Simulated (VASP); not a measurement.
# How long does r²SCAN take for Li3In?

The system is a crystal of composition Li3In. A relaxation of cell and atoms at the r²SCAN level (4 atoms, 7×7×7 k mesh) needed 20 min in VASP, with 1 MPI rank on an AMD EPYC (Zen 5).

Starting cell: 4 atoms, space group Fm-3m, edges of 4.658 Å, angles of 60°, 17.86 Å³ per atom. Relaxations of cell and atoms, run with VASP 6.6.1. Settings: no spin polarisation.
- PBE (plane waves to 600 eV with PAW (In_d, Li_sv); 12×12×12 mesh): 8.5 min with 1 MPI rank on an Intel Xeon Platinum 8488C (Sapphire Rapids); relaxed volume 18.30 Å³/atom, no gap
- r²SCAN (plane waves to 830 eV with PAW (In_d, Li_sv); 7×7×7 mesh): 20 min with 1 MPI rank on an AMD EPYC (Zen 5); relaxed volume 18.14 Å³/atom, no gap

No cost ratio is given, since the runs differ in hardware and settings. The time of r²SCAN includes a first relaxation with PBE, which took 2.0 min.

Each step of the r²SCAN run was launched with `mpirun -np 1 vasp_std > vasp.out`.

Times are wall-clock times, each measured once on a host shared with other jobs, which makes it rough. The results hold for the settings shown, and need not be converged.
